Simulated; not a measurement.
# The cost of calculations on CH7AlSi2

CH7AlSi2 (SMILES [SiH3][Al]1[CH2][SiH2]1) has 11 atoms, and is taken here as neutral and with spin multiplicity 1. A run at the CCSD(T)/def2-TZVPP level (255 basis functions) needed 9.7 min, on 2 threads of an Arm Neoverse V1. Every run below took under ten minutes.

Neighbour distances include: Al–Si 2.34 to 2.45 Å, Si–C 1.92 Å, Al–C 1.96 Å, Si–H 1.49 Å. Single points, computed with an electronic-structure code. Each run used 2 threads of an Arm Neoverse V1.

| Method | Basis | Energy (hartree) | Correlation energy (hartree) | HOMO–LUMO gap (eV) | Dipole (D) | Wall time | Notes |
| --- | --- | --- | --- | --- | --- | --- | --- |
| BLYP-D4 | def2-TZVPP (255 functions) | −863.69460 | – | 2.12 | – | 3.9 s |  |
| revPBE-D4 | def2-TZVPP (255 functions) | −863.55323 | – | 2.16 | – | 3.9 s |  |
| B97M-V | def2-TZVPP (255 functions) | −863.51031 | – | 2.36 | – | 17 s |  |
| r²SCAN-D4 | def2-TZVPP (255 functions) | −863.60712 | – | 2.46 | 1.11 | 9.5 s | also forces |
| CAM-B3LYP-D4 | def2-TZVPP (255 functions) | −863.70301 | – | 5.98 | – | 7.0 s |  |
| HSE06-D4 | def2-TZVPP (255 functions) | −863.28699 | – | 3.03 | – | 6.5 s |  |
| PBE0-D4 | def2-TZVPP (255 functions) | −863.30959 | – | 3.79 | – | 6.0 s |  |
| B2PLYP | def2-TZVPP (255 functions) | −863.30572 | – | – | – | 11 s | 16 frozen orbitals |
| MP2 | def2-QZVPP (477 functions) | −862.25967 | −0.52912 | – | – | 36 s | 16 frozen orbitals |
| RPA@PBE | def2-TZVPP (255 functions) | −862.59024 | −0.94347 | – | – | 11 s | 16 frozen orbitals |
| CCSD(T) | def2-TZVPP (255 functions) | −862.28485 | −0.58044 | – | – | 9.7 min | 16 frozen orbitals |

With matching settings and hardware, B2PLYP/def2-TZVPP took about 2.7 times as long as BLYP-D4/def2-TZVPP, RPA@PBE/def2-TZVPP about 2.7 times and CCSD(T)/def2-TZVPP about 150 times. No ratio to BLYP-D4/def2-TZVPP is drawn for r²SCAN-D4/def2-TZVPP or MP2/def2-QZVPP, since the runs differ in settings.

The CCSD(T)/def2-TZVPP run was launched with `dft run in.yaml --threads 2 --pin off --events-out ev --progress --plain --max-ram 4352MiB`.

Times are wall-clock times, each measured once on a host shared with other jobs, which makes it rough. The program was a development build of December 2026, and later builds may differ in speed. Unless noted, its times include a search for a lower state from other starts. Results belong to these settings; their convergence is not shown here.
